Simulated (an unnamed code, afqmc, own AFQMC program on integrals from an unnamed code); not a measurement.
What PBE and CCSD(T) cost for PtN2

PtN2 has 3 atoms, and is taken here as neutral and with spin multiplicity 5, which need not be its ground state. A run at the CCSD(T)/def2-QZVPP level (202 basis functions) finished in 2.5 min in the unnamed code, on one NVIDIA H100 GPU and 1 thread of an AMD EPYC 7R13 (Zen 3).

Neighbour distances: Pt–N 2.09 Å, N–N 1.10 Å. Single points, computed with the unnamed code. Settings: unrestricted; core potential.

Method    Basis                       Energy (hartree)  Correlation energy (hartree)  Wall time  Hardware                                           Notes
PBE       def2-TZVP (102 functions)   −228.61055        –                             32 s       1 thread, AMD EPYC 7R13 (Zen 3)
r²SCAN    def2-TZVP (102 functions)   −228.68890        –                             2.2 min    1 thread, AMD EPYC 7R13 (Zen 3)
B3LYP     def2-TZVP (102 functions)   −228.73001        –                             46 s       1 thread, AMD EPYC 7R13 (Zen 3)
PBE0      def2-TZVP (102 functions)   −228.55710        –                             46 s       1 thread, AMD EPYC 7R13 (Zen 3)
ωB97M-V   def2-TZVP (102 functions)   −228.56528        –                             2.5 min    1 thread, AMD EPYC 7R13 (Zen 3)
B2PLYP    def2-TZVP (102 functions)   −228.37987        –                             2.0 min    1 thread, AMD EPYC 7R13 (Zen 3)                    6 frozen orbitals
CCSD(T)   def2-TZVPP (118 functions)  −227.91965        −0.66112                      2.3 min    1 × NVIDIA H100 + 1 thread, AMD EPYC 7R13 (Zen 3)  6 frozen orbitals
CCSD(T)   def2-QZVPP (202 functions)  −227.97235        −0.70443                      2.5 min    1 × NVIDIA H100 + 1 thread, AMD EPYC 7R13 (Zen 3)  6 frozen orbitals
CCSDT(Q)  def2-SVP (60 functions)     −227.60843        −0.50544                      2.1 min    1 × NVIDIA H100 + 1 thread, AMD EPYC 7R13 (Zen 3)  6 frozen orbitals

No ratio to PBE/def2-TZVP is drawn for the higher levels, because of different hardware or settings or searches for a lower state.

The geometry is the same as above. Single point, run with afqmc (an in-house AFQMC program). Settings: def2-SVP (60 functions); unrestricted; 20 correlated electrons; integrals made beforehand. AFQMC/CISD (phaseless, with the CISD trial state; statistical error 0.34 millihartree) result: energy −227.60673 hartree.

The CCSD(T)/def2-QZVPP run was launched with:
    dft run in.yaml --threads 1 --pin off --events-out ev --progress --plain --max-ram 16896MiB --backend cuda --devices 0, --max-vram 18GiB

Times are wall-clock times, each measured once on a host shared with other jobs, which makes it rough. Other jobs may have used the GPU too. The unnamed code was a development build of December 2026, and later builds may differ in speed. Unless noted, its times include a search for a lower state from other starts. The results hold for the settings shown, and need not be converged.
